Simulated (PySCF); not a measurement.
# The cost of calculations on C7H10S

C7H10S (SMILES CC=CC=CC(C)=S) has 18 atoms, and is taken here as neutral and with spin multiplicity 1. An NMR calculation at the PBE0/pcSseg-1 level (193 basis functions) needed 27 s in PySCF, on 1 thread of an AMD EPYC 9R14 (Zen 4). Every run below took under a minute.

Neighbour distances: C–S 1.65 Å, C–C 1.34 to 1.50 Å, C–H 1.08 to 1.09 Å. NMR calculations, run with PySCF 2.14.0 (with in-house routines). Settings: density fitting. Each run used 1 thread of an AMD EPYC 9R14 (Zen 4).
- B97-2 (6-311G**, 212 functions): 24 s; mean C shielding 63.9 ppm, mean H shielding 27.55 ppm, HOMO–LUMO gap 3.10 eV
- BHandHLYP (6-31G, 96 functions): 20 s; mean C shielding 76.8 ppm, mean H shielding 28.57 ppm, HOMO–LUMO gap 5.45 eV
- PBE0 (pcSseg-1, 193 functions; also field gradients and a triplet excitation): 27 s; mean C shielding 56.7 ppm, mean H shielding 27.11 ppm, HOMO–LUMO gap 3.36 eV

No ratio to B97-2/6-311G** is drawn for BHandHLYP/6-31G or PBE0/pcSseg-1, since the runs differ in settings.

Times are wall-clock times, each measured once on a host shared with other jobs, which makes it rough. The results hold for the settings shown, and need not be converged.
